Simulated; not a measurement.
# The cost of calculations on Zn5H6O8

Zn5H6O8 has 19 atoms, and is taken here as neutral and with spin multiplicity 1. A run at the RPA@PBE/def2-SVP level (297 basis functions) took 27 s, on 4 threads of an Arm Neoverse V2, building on an earlier run. Every run below took under a minute.

Neighbour distances: Zn–Zn 2.67 to 2.96 Å, Zn–O 1.81 to 2.16 Å, O–H 0.97 to 0.98 Å. Single points, run with an electronic-structure code. Hardware for each run: 4 threads of an Arm Neoverse V2.

| Method | Basis | Energy (hartree) | Correlation energy (hartree) | HOMO–LUMO gap (eV) | Dipole (D) | Wall time | Notes |
| --- | --- | --- | --- | --- | --- | --- | --- |
| PBE-D4 | def2-SVP (297 functions) | −9498.97103 | – | 0.80 | – | 8.5 s | no search from other starts; started from an earlier run |
| r²SCAN-D4 | def2-SVP (297 functions) | −9500.62766 | – | 1.29 | 7.32 | 23 s | no search from other starts; started from an earlier run; also forces |
| HF | def2-mTZVPP (387 functions) | −9491.94866 | – | – | 9.26 | 32 s | also forces |
| B3LYP-D4 | 6-31G (219 functions) | −9501.25611 | – | 2.61 | – | 17 s | no search from other starts |
| PBE0-D4 | def2-SVP (297 functions) | −9499.09725 | – | 3.12 | – | 20 s | no search from other starts; started from an earlier run |
| MP2 | def2-SVP (297 functions) | −9493.07386 | −3.05194 | – | – | 24 s | 53 frozen orbitals; no search from other starts; started from an earlier run |
| RPA@PBE | def2-SVP (297 functions) | −9493.95872 | −4.17166 | – | – | 27 s | 53 frozen orbitals; no search from other starts; started from an earlier run |

No ratio to PBE-D4/def2-SVP is drawn for the higher levels, because of different settings or a start from an earlier run.

The RPA@PBE/def2-SVP run was launched with `dft run in.yaml --threads 4 --pin off --events-out ev --progress --plain --max-ram 6963MiB`.

Times are wall-clock times, each measured once on a host shared with other jobs, which makes it rough. The program was a development build of December 2026, and later builds may differ in speed. Unless noted, its times include a search for a lower state from other starts. Results belong to these settings; their convergence is not shown here.
